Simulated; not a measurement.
# What PBE and r²SCAN cost for CuSi23C24

The system is a supercell of composition CuSi23C24 with a charge of −2 per cell. A run at the r²SCAN level (48 atoms, 4×4×2 k mesh) finished in 3.2 min, on 4 threads of an Arm Neoverse V2. Every run below took under five minutes.

Cell: 48 atoms, edges of 6.190, 6.190 and 15.170 Å, angles of 90°, 90° and 120°, 10.49 Å³ per atom. Single points with forces, stress, populations and field gradients, run with an electronic-structure code. Settings: a 4×4×2 k mesh; spin-polarised. Hardware for each run: 4 threads of an Arm Neoverse V2.
- PBE+U (plane waves to 420 eV with PAW; U = 5 eV on Cu; also fields on a grid): 80 s; no gap, largest force 0.341 eV/Å
- r²SCAN (plane waves to 500 eV with PAW): 3.2 min; no gap, largest force 0.176 eV/Å

No ratio is drawn from the two times, since the runs differ in settings.

The r²SCAN run was launched with `dft run input.yaml --threads 4 --pin off --max-ram 8192MiB --backend cpu --events-out ev --progress --plain --runs-dir out`.

Times are wall-clock times, each measured once on a shared host, where other jobs can slow it. The program was a development build of December 2026, and later builds may differ in speed. With spin, its times can include a search for a lower state. Some runs may not have reached the lowest state. Results belong to these settings; their convergence is not shown here.
